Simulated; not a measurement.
YbOs3: results and run times by method

The system is a crystal of composition YbOs3. A run at the HSE06 level (4 atoms, 6×6×6 k mesh) took 83 s, on 2 threads of an Arm Neoverse V2. Every run below took under five minutes.

Cell: 4 atoms, space group Pm-3m, edges of 4.013 Å, angles of 90°, 16.15 Å³ per atom. Single points with forces and stress, run with an electronic-structure code. Settings: no spin polarisation. Each one ran with 2 threads of an Arm Neoverse V2.

Method  Basis        k mesh  Gap (eV)  Pressure (GPa)  Wall time  Notes
PBE     PAW, 420 eV  8×8×8   none      0.0             3.6 s
r²SCAN  PAW, 500 eV  8×8×8   none      −4.9            12 s       also populations and fields on a grid
HSE06   PAW, 420 eV  6×6×6   none      −5.6            83 s       also populations and fields on a grid

No ratio to PBE is drawn for r²SCAN or HSE06, since the runs differ in settings.

The HSE06 run was launched with:
    dft run input.yaml --threads 2 --pin off --max-ram 2662MiB --backend cpu --events-out ev --progress --plain --runs-dir out

Times are wall-clock times, each measured once on a shared host, where other jobs can slow it. The program was a development build of December 2026, and later builds may differ in speed. Results belong to these settings; their convergence is not shown here.
